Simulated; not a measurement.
# CH3AlOSn: results and run times by method

CH3AlOSn has 7 atoms, and is taken here as neutral and with spin multiplicity 1. A run at the CCSD(T)/def2-SVP level (87 basis functions) took 9.0 s, on 1 thread of an Arm Neoverse V1. Every run below took under a minute.

Neighbour distances include: Al–Sn 2.96 Å, Sn–O 2.38 Å, Sn–C 2.04 Å, Al–O 1.79 Å. Single points, computed with an electronic-structure code. Settings: core potential. Hardware for each run: 1 thread of an Arm Neoverse V1.

| Method | Basis | Energy (hartree) | Correlation energy (hartree) | HOMO–LUMO gap (eV) | Dipole (D) | Wall time | Notes |
| --- | --- | --- | --- | --- | --- | --- | --- |
| PBE0 | def2-TZVPD (203 functions) | −571.70778 | – | 4.16 | 1.94 | 14 s | also forces |
| MP2 | def2-TZVPP (196 functions) | −570.62050 | −0.79724 | – | – | 8.7 s | 11 frozen orbitals |
| CCSD(T) | def2-SVP (87 functions) | −570.11854 | −0.52786 | – | – | 9.0 s | 11 frozen orbitals |

No ratio to PBE0/def2-TZVPD is drawn for MP2/def2-TZVPP or CCSD(T)/def2-SVP, since the runs differ in settings.

The CCSD(T)/def2-SVP run was launched with `dft run input.yaml --threads 1 --pin off --max-ram 2610MiB --events-out events.jsonl --progress --plain --runs-dir runs`.

Each time is the wall time of a single run on a host shared with other jobs, which makes it rough. The program was a development build of December 2026, and later builds may differ in speed. Unless noted, its times include a search for a lower state from other starts. Results belong to these settings; their convergence is not shown here.
